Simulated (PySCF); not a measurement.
C5H12NO: results and run times by method

C5H12NO (SMILES CC(C)(C)NC[O-]) has 19 atoms, and is taken here with a charge of −1 and with spin multiplicity 1. A run at the ωB97X-D3(BJ)/ma-def2-SVP level (186 basis functions) needed 15 s in PySCF, on 1 thread of an Arm Neoverse V1.

Neighbour distances include: C–O 1.31 Å, C–N 1.46 to 1.52 Å, C–C 1.53 to 1.54 Å, N–H 1.02 Å. Single points, run with PySCF 2.14.0 (with in-house routines). Settings: ma-def2-SVP (186 functions); density fitting. Each one ran with 1 thread of an Arm Neoverse V1.

Method        Energy (hartree)  HOMO–LUMO gap (eV)  Wall time  Notes
TPSS-D3(BJ)   −327.57058        1.64                25 s
ωB97X-D3(BJ)  −327.74203        8.92                15 s       continuum solvent, dichloromethane

No cost ratio is given, since the runs differ in settings. The highest filled level lies above zero in at least one run, where the extra charge is then held only by the finite basis.

Each time is the wall time of a single run on a shared host, where other jobs can slow it. Results belong to these settings; their convergence is not shown here.
